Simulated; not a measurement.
The cost of calculations on InH2SOCl

InH2SOCl has 6 atoms, and is taken here as neutral and with spin multiplicity 1. A geometry optimisation at the PBE0-D4/def2-SVP level (86 basis functions) took 3.0 min, on 1 thread of an Intel Xeon at 2.5 GHz (Skylake/Cascade Lake). Every run below took under five minutes.

Neighbour distances at the start include: In–Cl 1.21 Å, In–S 1.64 Å, In–O 1.98 Å, S–Cl 2.40 Å. Geometry optimisations, computed with an electronic-structure code. Settings: def2-SVP (86 functions); core potential.

Method   Energy (hartree)  Dipole (D)  Wall time  Hardware
PBE-D4   −1124.27934       3.34        34 s       2 threads, AMD EPYC 7R13 (Zen 3)
PBE0-D4  −1124.34740       3.39        3.0 min    1 thread, Intel Xeon at 2.5 GHz (Skylake/Cascade Lake)

No cost ratio is given, since the runs differ in hardware and settings. A busy host probably lengthened the run of PBE-D4.

The PBE0-D4 run was launched with:
    dft run input.yaml --threads 1 --pin off --max-ram 2048MiB --backend cpu --events-out ev --progress --plain --runs-dir out

Times are wall-clock times, each measured once on a shared host, where other jobs can slow it. The program was a development build of December 2026, and later builds may differ in speed. Unless noted, its times include a search for a lower state from other starts. The results hold for the settings shown, and need not be converged.
